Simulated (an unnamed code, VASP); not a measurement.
# Hg2CdTe3: results and run times by method

The system is an interface cell of composition Hg2CdTe3. A run at the HSE06 level (6 atoms, 4×4×2 k mesh) finished in 8.4 s in the unnamed code, on one NVIDIA GB300 GPU and 8 threads of an Arm Neoverse V2.

Cell: 6 atoms, edges of 4.589, 4.589 and 11.279 Å, angles of 90°, 90° and 120°. Single points with forces, populations and analysis of states, computed with the unnamed code. Settings: a 4×4×2 k mesh; no spin polarisation. Each run used one NVIDIA GB300 GPU and 8 threads of an Arm Neoverse V2.
- r²SCAN (plane waves to 500 eV with PAW): 2.2 s; no gap, largest force 0.035 eV/Å
- HSE06 (plane waves to 420 eV with PAW): 8.4 s; gap 0.41 eV, largest force 0.044 eV/Å

No cost ratio is given, since the runs differ in settings.

The cell is the same as above. Single points with forces and stress, run with VASP 6.6.1. Settings: no spin polarisation.
- PBEsol (plane waves to 400 eV with PAW (Cd, Hg, Te); 6×6×3 mesh): no gap, largest force 0.004 eV/Å
- r²SCAN (plane waves to 440 eV with PAW (Cd, Hg, Te); 4×4×2 mesh): no gap, largest force 0.037 eV/Å
- HSE06 (plane waves to 400 eV with PAW (Cd, Hg, Te); 4×4×2 mesh): gap 0.32 eV, largest force 0.046 eV/Å

The HSE06 (unnamed code) run was launched with `dft run in.yaml --threads 8 --pin off --max-ram 118750MiB --runs-dir r --events-out ev --progress --plain --backend cuda --devices 0,`.

Each time is the wall time of a single run on a shared host, where other jobs can slow it. Other jobs may have used the GPU too. The unnamed code was a development build of December 2026, and later builds may differ in speed. Gaps lie between the cell's highest filled and lowest empty level on the k mesh. The results hold for the settings shown, and need not be converged.
